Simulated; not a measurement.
# What r²SCAN and CCSD(T) cost for C4H8B2

C4H8B2 (SMILES BC=CC=CB) has 14 atoms, and is taken here as neutral and with spin multiplicity 1. A run at the CCSD(T)/def2-SVP level (124 basis functions) finished in 11 s, on 2 threads of an Intel Xeon 6975P-C (Granite Rapids). Every run below took under a minute.

Neighbour distances: C–C 1.36 to 1.45 Å, B–C 1.54 Å, C–H 1.09 to 1.10 Å, B–H 1.21 Å. Single points, run with an electronic-structure code. Each run used 2 threads of an Intel Xeon 6975P-C (Granite Rapids).

| Method | Basis | Energy (hartree) | Correlation energy (hartree) | Wall time | Notes |
| --- | --- | --- | --- | --- | --- |
| MP2 | def2-TZVPP (298 functions) | −206.34127 | −0.83471 | 9.3 s | 6 frozen orbitals |
| CCSD(T) | def2-SVP (124 functions) | −206.06682 | −0.78401 | 11 s | 6 frozen orbitals |

No cost ratio is given, since the runs differ in settings.

Another geometry was used too. Neighbour distances: C–C 1.35 to 1.43 Å, B–C 1.54 Å, C–H 1.08 to 1.09 Å, B–H 1.17 Å. Single point, run with an electronic-structure code. Settings: def2-SVP (124 functions); no search from other starts. r²SCAN-D4 took 1.2 s on 2 threads of an Intel Xeon 6975P-C (Granite Rapids). Result: energy −206.56557 hartree, HOMO–LUMO gap 3.09 eV.

The CCSD(T)/def2-SVP run was launched with `dft run input.yaml --threads 2 --pin off --max-ram 5220MiB --events-out events.jsonl --progress --plain --runs-dir runs`.

Times are wall-clock times, each measured once on a host shared with other jobs, which makes it rough. The times of the program are those of a development build of December 2026. Unless noted, its times include a search for a lower state from other starts. The results hold for the settings shown, and need not be converged.
